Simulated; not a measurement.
# The cost of calculations on InSi48C47

The system is a supercell of composition InSi48C47. A run at the HSE06 level (96 atoms, 1×1×1 shifted k mesh) took 2.4 min, on one NVIDIA H100 GPU and 2 threads of an AMD EPYC 7R13 (Zen 3). Every run below took under five minutes.

Cell: 96 atoms, edges of 9.234, 10.663 and 10.076 Å, angles of 90°, 10.33 Å³ per atom. Single point with forces, populations and analysis of states, run with an electronic-structure code. Settings: plane waves to 420 eV with PAW; a 1×1×1 shifted k mesh; spin-polarised; symmetry off. HSE06 took 2.4 min on one NVIDIA H100 GPU and 2 threads of an AMD EPYC 7R13 (Zen 3). Result: largest force 0.306 eV/Å.

At one k point in this cell, the results of HSE06 may be off.

Starting cell: 96 atoms, edges of 9.234, 10.663 and 10.076 Å, angles of 90°, 10.33 Å³ per atom. Its atoms' positions may differ from those above. Relaxation of the atoms, computed with an electronic-structure code. Further output: populations. Settings: plane waves to 420 eV with PAW; a 1×1×1 shifted k mesh; spin-polarised; symmetry off. PBEsol took 51 s on one NVIDIA H100 GPU and 2 threads of an AMD EPYC 7R13 (Zen 3). Result: gap 0.30 eV, net moment 1.00 μB.

The HSE06 run was launched with `dft run in.yaml --threads 2 --pin off --max-ram 19000MiB --runs-dir r --events-out ev --progress --plain --backend cuda --devices 0, --max-vram 18GiB`.

Each time is the wall time of a single run on a host shared with other jobs, which makes it rough. Other jobs may have used the GPU too. The times of the program are those of a development build of December 2026. With spin, its times can include a search for a lower state. Gaps lie between the cell's highest filled and lowest empty level on the k mesh. The results hold for the settings shown, and need not be converged.
